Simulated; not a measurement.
# How long does MP2 take for Ti2O4?

Ti2O4 has 6 atoms, and is taken here with a charge of −1 and with spin multiplicity 4, which need not be its ground state. A run at the MP2/def2-TZVPD level (256 basis functions) finished in 26 s, on 4 threads of an Arm Neoverse V2, building on an earlier run. Every run below took under five minutes.

Neighbour distances: Ti–Ti 2.72 Å, Ti–O 1.75 to 1.87 Å. Single points, computed with an electronic-structure code. Settings: def2-TZVPD (256 functions); unrestricted; no search from other starts; started from an earlier run. Each one ran with 4 threads of an Arm Neoverse V2.

| Method | Energy (hartree) | Correlation energy (hartree) | Wall time | Notes |
| --- | --- | --- | --- | --- |
| PBE-D4 | −1999.50051 | – | 19 s |  |
| B97M-V | −1999.67697 | – | 99 s |  |
| r²SCAN-D4 | −2000.02229 | – | 51 s |  |
| PBE0-D4 | −1999.45612 | – | 39 s |  |
| PBE-QIDH | −1999.13570 | – | 41 s | 14 frozen orbitals |
| MP2 | −1998.23459 | −1.63999 | 26 s | 14 frozen orbitals |

No ratio to PBE-D4 is drawn for the higher levels, because of a start from an earlier run. The highest filled level lies above zero in at least one run, where the extra charge is then held only by the finite basis.

The MP2 run was launched with `dft run in.yaml --threads 4 --pin off --events-out ev --progress --plain --max-ram 4787MiB`.

Each time is the wall time of a single run on a host shared with other jobs, which makes it rough. The program was a development build of December 2026, and later builds may differ in speed. Results belong to these settings; their convergence is not shown here.
